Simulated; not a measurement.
# How long does CCSD(T) take for C2H5ClO2?

C2H5ClO2 (SMILES CC(O)(O)Cl) has 10 atoms, and is taken here as neutral and with spin multiplicity 1. A run at the CCSD(T)/def2-TZVPP level (236 basis functions) needed 2.1 min, on 4 threads of an Arm Neoverse V2. Every run below took under five minutes.

Neighbour distances include: C–Cl 1.81 Å, C–O 1.37 to 1.39 Å, C–C 1.51 Å, O–H 0.96 Å. Single points, run with an electronic-structure code. Each one ran with 4 threads of an Arm Neoverse V2.

| Method | Basis | Energy (hartree) | Correlation energy (hartree) | HOMO–LUMO gap (eV) | Dipole (D) | Wall time | Notes |
| --- | --- | --- | --- | --- | --- | --- | --- |
| BLYP-D4 | def2-TZVPP (236 functions) | −689.93595 | – | 6.30 | – | 1.8 s |  |
| revPBE-D4 | def2-TZVPP (236 functions) | −689.85731 | – | 6.39 | – | 1.6 s |  |
| B97M-V | def2-TZVPP (236 functions) | −689.82648 | – | 7.26 | – | 8.0 s |  |
| r²SCAN-D4 | def2-TZVPP (236 functions) | −689.84338 | – | 7.07 | 2.39 | 4.0 s | also forces |
| HSE06-D4 | def2-TZVPP (236 functions) | −689.57353 | – | 8.28 | – | 2.4 s |  |
| PBE0-D4 | def2-TZVPP (236 functions) | −689.59293 | – | 9.06 | – | 2.4 s |  |
| ωB97X-V | def2-TZVPP (236 functions) | −689.85131 | – | 13.51 | – | 6.0 s |  |
| B2PLYP | def2-TZVPP (236 functions) | −689.69070 | – | – | – | 4.2 s | 9 frozen orbitals |
| MP2 | def2-QZVPP (448 functions) | −689.10692 | −1.09646 | – | – | 17 s | 9 frozen orbitals |
| RPA@PBE | def2-TZVPP (236 functions) | −689.53137 | −1.60132 | – | – | 4.2 s | 9 frozen orbitals |
| CCSD(T) | def2-TZVPP (236 functions) | −689.07805 | −1.09089 | – | – | 2.1 min | 9 frozen orbitals |

With matching settings and hardware, B2PLYP/def2-TZVPP took about 2.4 times as long as BLYP-D4/def2-TZVPP, RPA@PBE/def2-TZVPP about 2.4 times and CCSD(T)/def2-TZVPP about 71 times. No ratio to BLYP-D4/def2-TZVPP is drawn for r²SCAN-D4/def2-TZVPP or MP2/def2-QZVPP, since the runs differ in settings.

The CCSD(T)/def2-TZVPP run was launched with `dft run in.yaml --threads 4 --pin off --events-out ev --progress --plain --max-ram 10444MiB`.

Times are wall-clock times, each measured once on a shared host, where other jobs can slow it. The program was a development build of December 2026, and later builds may differ in speed. Unless noted, its times include a search for a lower state from other starts. Results belong to these settings; their convergence is not shown here.
